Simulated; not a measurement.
# How long does r²SCAN take for MgAl?

The system is a crystal of composition MgAl. A relaxation of cell and atoms at the r²SCAN level (4 atoms, 10×14×8 k mesh) finished in 3.4 min, on 1 thread of an Arm Neoverse V2.

Starting cell: 4 atoms, space group Pmma, edges of 4.875, 2.961 and 5.201 Å, angles of 90°, 18.77 Å³ per atom. Relaxations of cell and atoms, computed with an electronic-structure code. Settings: a 10×14×8 k mesh; no spin polarisation.

| Method | Basis | Relaxed volume (Å³/atom) | Gap (eV) | Wall time | Hardware |
| --- | --- | --- | --- | --- | --- |
| PBE | PAW, 420 eV | 19.29 | none | 2.6 min | 1 thread, Arm Neoverse N1 |
| r²SCAN | PAW, 500 eV | 18.82 | none | 3.4 min | 1 thread, Arm Neoverse V2 |

No cost ratio is given, since the runs differ in hardware and settings.

The r²SCAN run was launched with `dft run input.yaml --threads 1 --pin off --max-ram 2560MiB --backend cpu --events-out ev --progress --plain --runs-dir out`.

Times are wall-clock times, each measured once on a shared host, where other jobs can slow it. The program was a development build of December 2026, and later builds may differ in speed. The results hold for the settings shown, and need not be converged.
